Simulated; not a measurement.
# What PBE and r²SCAN cost for CaYAl3O7

The system is a periodic cell of composition CaYAl3O7. A run at the r²SCAN level (24 atoms, 3×3×5 k mesh) finished in 2.0 min, on 1 thread of an Arm Neoverse V1. Every run below took under five minutes.

Cell: 24 atoms, space group Cmm2, edges of 7.759, 7.759 and 5.098 Å, angles of 90°, 90° and 90.2°, 12.79 Å³ per atom. Single points with forces, stress, populations and field gradients, computed with an electronic-structure code. Settings: a 3×3×5 k mesh; no spin polarisation. Each one ran with 1 thread of an Arm Neoverse V1.
- PBE (plane waves to 420 eV with PAW): 63 s; gap 4.22 eV, pressure −0.3 GPa, largest force 0.122 eV/Å
- r²SCAN (plane waves to 500 eV with PAW): 2.0 min; gap 4.81 eV, pressure −4.4 GPa, largest force 0.287 eV/Å

No ratio is drawn from the two times, since the runs differ in settings.

The r²SCAN run was launched with `dft run input.yaml --threads 1 --pin off --max-ram 2560MiB --backend cpu --events-out ev --progress --plain --runs-dir out`.

Times are wall-clock times, each measured once on a host shared with other jobs, which makes it rough. The program was a development build of December 2026, and later builds may differ in speed. Gaps are read on the k mesh, which can miss the band edges. The results hold for the settings shown, and need not be converged.
